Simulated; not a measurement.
How long does RPA@PBE take for V2B2?

V2B2 has 4 atoms, and is taken here as neutral and with spin multiplicity 3, which need not be its ground state. A run at the RPA@PBE/def2-TZVP level (152 basis functions) needed 2.1 s, on 4 threads of an AMD EPYC 9R45 (Zen 5), building on an earlier run.

Neighbour distances: V–V 2.10 Å, V–B 2.04 to 2.14 Å, B–B 1.59 Å. Single points, run with an electronic-structure code. Settings: def2-TZVP (152 functions); unrestricted; no search from other starts; started from an earlier run. Hardware for each run: 4 threads of an AMD EPYC 9R45 (Zen 5).

Method     Energy (hartree)  Correlation energy (hartree)  Wall time  Notes
PBE-D4     −1937.02119       –                             1.6 s
revPBE-D4  −1937.34503       –                             1.5 s
r²SCAN-D4  −1937.42779       –                             3.2 s
HF         −1934.88817       –                             2.7 s
BHLYP-D4   −1937.33465       –                             5.5 s
PBE0-D4    −1936.99385       –                             3.0 s
ωB97M-V    −1937.29930       –                             17 s
PBE-QIDH   −1936.65844       –                             4.3 s      12 frozen orbitals
RPA@PBE    −1936.29234       −1.76182                      2.1 s      12 frozen orbitals

No ratio to PBE-D4 is drawn for the higher levels, because of a start from an earlier run. ⟨S²⟩ of the unrestricted determinant reaches 4.91, against 2.00 for a pure spin state.

The RPA@PBE run was launched with:
    dft run in.yaml --threads 4 --pin off --events-out ev --progress --plain --max-ram 3916MiB

Each time is the wall time of a single run on a shared host, where other jobs can slow it. The program was a development build of December 2026, and later builds may differ in speed. The results hold for the settings shown, and need not be converged.
